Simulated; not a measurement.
C2H9GeNSi at 3 levels of theory: results, times and hardware

C2H9GeNSi (SMILES C=[CH][GeH]([NH2])[SiH3]) has 14 atoms, and is taken here as neutral and with spin multiplicity 1. A run at the CCSD(T)/def2-SVP level (137 basis functions) took 77 s, on 2 threads of an AMD EPYC (Zen 3). Every run below took under five minutes.

Neighbour distances include: Ge–Si 2.40 Å, Ge–N 1.87 Å, Ge–C 1.95 Å, C–C 1.35 Å. Single points, run with an electronic-structure code. Each one ran with 2 threads of an AMD EPYC (Zen 3).

Method   Basis                       Energy (hartree)  Correlation energy (hartree)  Wall time  Notes
MP2      def2-TZVPP (309 functions)  −2500.70446       −0.93062                      37 s       17 frozen orbitals
CCSD(T)  def2-SVP (137 functions)    −2500.11017       −0.86010                      77 s       17 frozen orbitals

No cost ratio is given, since the runs differ in settings.

Another geometry was used too. Neighbour distances include: Ge–Si 2.36 Å, Ge–N 1.84 Å, Ge–C 1.96 Å, C–C 1.32 Å. Single point, run with an electronic-structure code. Settings: def2-SVP (137 functions); no search from other starts. r²SCAN-D4 took 6.3 s on 2 threads of an AMD EPYC (Zen 3). Result: energy −2502.28276 hartree, HOMO–LUMO gap 4.70 eV.

The CCSD(T)/def2-SVP run was launched with:
    dft run input.yaml --threads 2 --pin off --max-ram 5220MiB --events-out events.jsonl --progress --plain --runs-dir runs

Each time is the wall time of a single run on a shared host, where other jobs can slow it. The times of the program are those of a development build of December 2026. Unless noted, its times include a search for a lower state from other starts. The results hold for the settings shown, and need not be converged.
